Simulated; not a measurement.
Timings for CH8BNOSi2: r²SCAN, CCSD(T) and more

CH8BNOSi2 (SMILES [SiH3]N1C=[O+][BH2-][SiH2]1) has 14 atoms, and is taken here as neutral and with spin multiplicity 1. A run at the CCSD(T)/def2-SVP level (132 basis functions) finished in 21 s, on 2 threads of an Intel Xeon at 2.7 GHz. Every run below took under a minute.

Neighbour distances include: Si–N 1.78 to 1.87 Å, B–Si 2.03 Å, C–O 1.26 Å, C–N 1.33 Å. Single points, computed with an electronic-structure code. Hardware for each run: 2 threads of an Intel Xeon at 2.7 GHz.

Method   Basis                       Energy (hartree)  Correlation energy (hartree)  Wall time  Notes
MP2      def2-TZVPP (320 functions)  −775.48627        −0.95621                      16 s       14 frozen orbitals
CCSD(T)  def2-SVP (132 functions)    −774.95981        −0.86247                      21 s       14 frozen orbitals

No ratio is drawn from the two times, since the runs differ in settings.

Another geometry was used too. Neighbour distances include: Si–N 1.75 to 1.85 Å, B–Si 1.97 Å, C–O 1.24 Å, C–N 1.31 Å. Single point, computed with an electronic-structure code. Settings: def2-SVP (132 functions); no search from other starts. r²SCAN-D4 took 2.3 s on 2 threads of an Intel Xeon at 2.7 GHz. Result: energy −776.27479 hartree, HOMO–LUMO gap 5.13 eV.

The CCSD(T)/def2-SVP run was launched with:
    dft run input.yaml --threads 2 --pin off --max-ram 5220MiB --events-out events.jsonl --progress --plain --runs-dir runs

Each time is the wall time of a single run on a host shared with other jobs, which makes it rough. The program was a development build of December 2026, and later builds may differ in speed. Unless noted, its times include a search for a lower state from other starts. The results hold for the settings shown, and need not be converged.
